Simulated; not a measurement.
# How long does HSE06 take for Ca3AsBr3?

The system is a crystal of composition Ca3AsBr3. A run at the HSE06 level (7 atoms, 4×4×4 k mesh) took 53 s, on 4 threads of an Intel Xeon 6975P-C (Granite Rapids).

Cell: 7 atoms, space group Pm-3m, edges of 5.922 Å, angles of 90°, 29.66 Å³ per atom. Single points with forces, stress and bands on a path, computed with an electronic-structure code. Settings: a 4×4×4 k mesh; no spin polarisation.

| Method | Basis | Gap (eV) | Pressure (GPa) | Wall time | Hardware | Notes |
| --- | --- | --- | --- | --- | --- | --- |
| PBE | PAW, 420 eV | 1.64 | 0.6 | 4.6 s | 2 threads, Arm Neoverse V1 |  |
| r²SCAN | PAW, 500 eV | 2.01 | 0.0 | 2.6 s | 4 threads, Intel Xeon 6975P-C (Granite Rapids) | also fields on a grid |
| HSE06 | PAW, 420 eV | 2.53 | 0.4 | 53 s | 4 threads, Intel Xeon 6975P-C (Granite Rapids) |  |
| PBE0 | PAW, 420 eV | 3.20 | 0.3 | 55 s | 4 threads, Intel Xeon 6975P-C (Granite Rapids) |  |

No ratio to PBE is drawn for r²SCAN, HSE06 or PBE0, since the runs differ in hardware or settings. The gap is 0.89 eV wider with HSE06 than with PBE.

Starting cell: 7 atoms, space group Pm-3m, edges of 5.932 Å, angles of 90°, 29.83 Å³ per atom. Relaxations of cell and atoms, computed with an electronic-structure code. Settings: a 6×6×6 k mesh; no spin polarisation. Each run used 1 thread of an Arm Neoverse V1.

| Method | Basis | Relaxed volume (Å³/atom) | Gap (eV) | Wall time | Notes |
| --- | --- | --- | --- | --- | --- |
| PBE | PAW, 420 eV | 30.25 | 1.67 | 37 s |  |
| r²SCAN | PAW, 500 eV | 29.62 | 2.01 | 93 s | also fields on a grid |

No cost ratio is given, since the runs differ in settings.

The HSE06 run was launched with `dft run input.yaml --threads 4 --pin off --max-ram 5529MiB --backend cpu --events-out ev --progress --plain --runs-dir out`.

Times are wall-clock times, each measured once on a host shared with other jobs, which makes it rough. The program was a development build of December 2026, and later builds may differ in speed. Gaps are read on the k mesh, which can miss the band edges. Results belong to these settings; their convergence is not shown here.
